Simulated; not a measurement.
The cost of calculations on Hg2F3

Hg2F3 has 5 atoms, and is taken here as neutral and with spin multiplicity 2. A run at the CCSD(T)/def2-SVP level (106 basis functions) needed 45 s, on 4 threads of an Intel Xeon 6975P-C (Granite Rapids), building on an earlier run.

Neighbour distances: Hg–F 1.93 to 2.13 Å. No bond of normal length joins HgF and HgF2, which come within 2.44 Å. Single points, run with an electronic-structure code. Settings: unrestricted; no search from other starts; core potential; started from an earlier run. Each run used 4 threads of an Intel Xeon 6975P-C (Granite Rapids).

Method     Basis                      Energy (hartree)  Correlation energy (hartree)  Dipole (D)  Wall time  Notes
LDA        def2-TZVP (179 functions)  −604.29066        –                             –           0.85 s
PBE-D4     def2-TZVP (179 functions)  −606.42001        –                             3.57        1.6 s      also forces
B97M-V     def2-TZVP (179 functions)  −606.49934        –                             –           4.5 s
r²SCAN-D4  def2-TZVP (179 functions)  −606.63983        –                             –           2.6 s
B3LYP-D4   def2-TZVP (179 functions)  −606.73505        –                             –           2.3 s
PBE0-D4    def2-TZVP (179 functions)  −606.32540        –                             –           2.4 s
MP2        def2-TZVP (179 functions)  −605.09593        −1.62708                      –           2.2 s      3 frozen orbitals
CCSD(T)    def2-SVP (106 functions)   −604.32988        −1.25726                      –           45 s       3 frozen orbitals

No ratio to PBE-D4/def2-TZVP is drawn for the higher levels, since the runs differ in settings.

The CCSD(T)/def2-SVP run was launched with:
    dft run in.yaml --threads 4 --pin off --events-out ev --progress --plain --max-ram 4787MiB

Times are wall-clock times, each measured once on a shared host, where other jobs can slow it. The times of the program are those of a development build of December 2026. The results hold for the settings shown, and need not be converged.
